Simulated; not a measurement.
# The cost of calculations on AlBO

AlBO has 3 atoms, and is taken here as neutral and with spin multiplicity 1. A run at the CCSD(T)/def2-QZVPP level (184 basis functions) finished in 13 s, on 1 thread of an Arm Neoverse V1.

Neighbour distances: Al–B 2.25 Å, B–O 1.21 Å. Single points, computed with an electronic-structure code.

| Method | Basis | Energy (hartree) | Correlation energy (hartree) | Wall time | Hardware | Notes |
| --- | --- | --- | --- | --- | --- | --- |
| BLYP | def2-QZVPP (184 functions) | −342.57083 | – | 6.0 s | 1 thread, Arm Neoverse V1 | unrestricted |
| PBE | def2-QZVPP (184 functions) | −342.31795 | – | 4.9 s | 1 thread, Arm Neoverse V1 | unrestricted |
| B97M-V | def2-QZVPP (184 functions) | −342.49342 | – | 14 s | 1 thread, Arm Neoverse V1 | unrestricted |
| r²SCAN | def2-QZVPP (184 functions) | −342.47907 | – | 20 s | 1 thread, Arm Neoverse V1 | unrestricted |
| HF | def2-QZVPP (184 functions) | −341.53815 | – | 15 s | 1 thread, Arm Neoverse V1 | unrestricted |
| B3LYP | def2-QZVPP (184 functions) | −342.59733 | – | 6.5 s | 1 thread, Arm Neoverse V1 | unrestricted |
| PBE0 | def2-QZVPP (184 functions) | −342.33445 | – | 7.0 s | 1 thread, Arm Neoverse V1 | unrestricted |
| ωB97M-V | def2-QZVPP (184 functions) | −342.53237 | – | 14 s | 1 thread, Arm Neoverse V1 | unrestricted |
| B2PLYP | def2-QZVPP (184 functions) | −342.39461 | – | 21 s | 1 thread, Arm Neoverse V1 | 7 frozen orbitals; unrestricted |
| RPA@PBE | cc-pVDZ (46 functions) | −341.95401 | −0.48491 | 2.2 s | 1 thread, AMD EPYC 7R13 (Zen 3) | 7 frozen orbitals; unrestricted |
| CCSD(T) | def2-QZVPP (184 functions) | −341.96253 | −0.42512 | 13 s | 1 thread, Arm Neoverse V1 | 7 frozen orbitals |
| CCSDT(Q) | cc-pVDZ (46 functions) | −341.82644 | −0.33501 | 8.5 s | 1 thread, AMD EPYC 7R13 (Zen 3) | 7 frozen orbitals |
| CCSDTQ | cc-pVDZ (46 functions) | −341.82623 | −0.33481 | 32 s | 1 × NVIDIA H100 + 2 threads, AMD EPYC 7R13 (Zen 3) | 7 frozen orbitals |

No ratio to PBE/def2-QZVPP is drawn for the higher levels, because of different hardware or settings or searches for a lower state. ⟨S²⟩ of the unrestricted determinant reaches 0.20, against 0.00 for a pure spin state. A busy host probably lengthened the run of CCSDTQ/cc-pVDZ.

The CCSD(T)/def2-QZVPP run was launched with `dft run in.yaml --threads 1 --pin off --events-out ev --progress --plain --max-ram 2393MiB`.

Times are wall-clock times, each measured once on a shared host, where other jobs can slow it. Other jobs may have used the GPU too. The times of the program are those of a development build of December 2026. Unless noted, its times include a search for a lower state from other starts. The results hold for the settings shown, and need not be converged.
